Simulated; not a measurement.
# How long does CCSD(T) take for CH2AlS?

CH2AlS has 5 atoms, and is taken here as neutral and with spin multiplicity 2. A run at the CCSD(T)/def2-TZVPP level (143 basis functions) took 44 s, on 2 threads of an Intel Xeon Platinum 8259CL (Cascade Lake). Every run below took under a minute.

Neighbour distances: C–S 1.62 Å, Al–C 1.89 Å, S–H 1.38 Å. Single points, computed with an electronic-structure code. Settings: def2-TZVPP (143 functions); unrestricted. Each one ran with 2 threads of an Intel Xeon Platinum 8259CL (Cascade Lake).
- PBE-D4: 16 s; energy −679.44792 hartree
- r²SCAN-D4: 30 s; energy −679.72032 hartree
- B3LYP-D4: 7.0 s; energy −679.84629 hartree
- PBE0-D4: 7.0 s; energy −679.49832 hartree
- ωB97M-V: 32 s; energy −679.73523 hartree
- CCSD(T) (11 frozen orbitals): 44 s; energy −678.79088 hartree, correlation energy −0.43833 hartree

No ratio to PBE-D4 is drawn for the higher levels, because of different settings or searches for a lower state. ⟨S²⟩ of the unrestricted determinant reaches 0.94, against 0.75 for a pure spin state.

The CCSD(T) run was launched with `dft run in.yaml --threads 2 --pin off --events-out ev --progress --plain --max-ram 4352MiB`.

Times are wall-clock times, each measured once on a shared host, where other jobs can slow it. The times of the program are those of a development build of December 2026. Unless noted, its times include a search for a lower state from other starts. Results belong to these settings; their convergence is not shown here.
